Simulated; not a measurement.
# WSi17N24: results and run times by method

The system is a supercell of composition WSi17N24 with a charge of −1 per cell. A run at the HSE06 level (42 atoms, 1×1×1 shifted k mesh) took 83 s, on 7 threads of an Arm Neoverse V2. Every run below took under five minutes.

Starting cell: 42 atoms, edges of 7.625, 7.625 and 8.731 Å, angles of 90°, 90° and 120°, 10.47 Å³ per atom. Relaxation of the atoms, run with an electronic-structure code. Further output: populations. Settings: plane waves to 420 eV with PAW; a 1×1×1 shifted k mesh; spin-polarised; symmetry off. PBEsol took 37 s on 7 threads of an Arm Neoverse V2. Result: gap 0.68 eV, net moment 1.00 μB.

Cell: 42 atoms, edges of 7.625, 7.625 and 8.731 Å, angles of 90°, 90° and 120°, 10.47 Å³ per atom. Its atoms' positions may differ from those above. Single point with forces, populations and analysis of states, run with an electronic-structure code. Settings: plane waves to 420 eV with PAW; a 1×1×1 shifted k mesh; spin-polarised; symmetry off. HSE06 took 83 s on 7 threads of an Arm Neoverse V2. Result: gap 2.02 eV, largest force 0.580 eV/Å, net moment 1.00 μB.

The forces show that the atoms are well away from equilibrium.

The HSE06 run was launched with `dft run in.yaml --threads 7 --pin off --max-ram 13300MiB --runs-dir r --events-out ev --progress --plain`.

Each time is the wall time of a single run on a shared host, where other jobs can slow it. The times of the program are those of a development build of December 2026. With spin, its times can include a search for a lower state. Gaps lie between the cell's highest filled and lowest empty level on the k mesh. The 1×1×1 mesh is coarse, and a denser one would cost more. Results belong to these settings; their convergence is not shown here.
